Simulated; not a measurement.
# What HF and B3LYP cost for C6H9N

C6H9N (SMILES N#CC1CCCC1) has 16 atoms, and is taken here as neutral and with spin multiplicity 3, which need not be its ground state. A run at the B3LYP/6-31G* level (123 basis functions) needed 62 s, on 1 thread of an Intel Xeon 6975P-C (Granite Rapids).

Neighbour distances: C–N 1.15 Å, C–C 1.46 to 1.55 Å, C–H 1.09 Å. Single points, run with an electronic-structure code. Settings: unrestricted. Each one ran with 1 thread of an Intel Xeon 6975P-C (Granite Rapids).

| Method | Basis | Energy (hartree) | Wall time |
| --- | --- | --- | --- |
| HF | 3-21G (81 functions) | −285.08642 | 33 s |
| B3LYP | 6-31G* (123 functions) | −288.54866 | 62 s |

No cost ratio is given, since the runs differ in settings.

The B3LYP/6-31G* run was launched with `dft run molecule.yaml --threads 1 --pin off --max-ram 3480MiB --events-out events.jsonl --progress --plain --runs-dir runs`.

Each time is the wall time of a single run on a shared host, where other jobs can slow it. The program was a development build of December 2026, and later builds may differ in speed. Unless noted, its times include a search for a lower state from other starts. The results hold for the settings shown, and need not be converged.
